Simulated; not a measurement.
# The cost of calculations on MgSi6O16

The system is a supercell of composition MgSi6O16 with a charge of −4 per cell. A run at the HSE06 level (23 atoms, 1×1×1 shifted k mesh) needed 11 s, on 8 threads of an Arm Neoverse V2. Every run below took under a minute.

Cell: 23 atoms, edges of 8.726, 8.726 and 7.186 Å, angles of 65.7°, 65.7° and 48.6°, 15.93 Å³ per atom. Single points with forces, run with an electronic-structure code. Settings: no spin polarisation. Hardware for each run: 8 threads of an Arm Neoverse V2.
- LDA (plane waves to 420 eV with PAW (an earlier set); 1×1×1 shifted mesh): 1.3 s; gap 3.44 eV, largest force 0.858 eV/Å
- PBE (plane waves to 420 eV with PAW (an earlier set); 2×2×2 shifted mesh): 3.3 s; gap 3.61 eV, largest force 0.045 eV/Å
- r²SCAN (plane waves to 500 eV with PAW (an earlier set); 1×1×1 shifted mesh): 2.6 s; gap 4.24 eV, largest force 0.585 eV/Å
- HSE06 (plane waves to 420 eV with PAW (an earlier set); 1×1×1 shifted mesh): 11 s; gap 5.59 eV, largest force 1.076 eV/Å

On like hardware and at like settings, HSE06 took about 8.3 times as long as LDA. No ratio to LDA is drawn for r²SCAN, since the runs differ in settings. The gap is 2.15 eV wider with HSE06 than with LDA.

The HSE06 run was launched with `dft run input.yaml --threads 8 --pin off --max-ram 19783MiB --backend cpu --events-out ev --progress --plain --runs-dir out`.

Each time is the wall time of a single run on a shared host, where other jobs can slow it. The times of the program are those of a development build of December 2026. Gaps lie between the cell's highest filled and lowest empty level on the k mesh. The 1×1×1 mesh is coarse, and a denser one would cost more. Results belong to these settings; their convergence is not shown here.
